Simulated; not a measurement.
What r²SCAN and PBE0 cost for Si2NH5F

Si2NH5F (SMILES F[SiH2][NH+]=[SiH2]) has 9 atoms, and is taken here with a charge of +1 and with spin multiplicity 3, which need not be its ground state. A run at the PBE0/def2-TZVPD level (208 basis functions) finished in 21 s, on 1 thread of an Intel Xeon Platinum 8259CL (Cascade Lake). Every run below took under a minute.

Neighbour distances: Si–F 1.62 Å, Si–N 1.66 to 1.82 Å, Si–H 1.47 Å, N–H 1.03 Å. Single point, run with an electronic-structure code. Settings: def2-TZVPD (208 functions); unrestricted. PBE0 took 21 s on 1 thread of an Intel Xeon Platinum 8259CL (Cascade Lake). Result: energy −735.91827 hartree.

Another geometry was used too. Neighbour distances: Si–F 1.60 Å, Si–N 1.67 to 1.82 Å, Si–H 1.45 Å, N–H 1.01 Å. Single point, run with an electronic-structure code. Settings: def2-SVP (89 functions); unrestricted; no search from other starts. r²SCAN-D4 took 4.5 s on 1 thread of an Intel Xeon Platinum 8259CL (Cascade Lake). Result: energy −735.80275 hartree.

The PBE0/def2-TZVPD run was launched with:
    dft run input.yaml --threads 1 --pin off --max-ram 2610MiB --events-out events.jsonl --progress --plain --runs-dir runs

Times are wall-clock times, each measured once on a shared host, where other jobs can slow it. The program was a development build of December 2026, and later builds may differ in speed. Unless noted, its times include a search for a lower state from other starts. The results hold for the settings shown, and need not be converged.
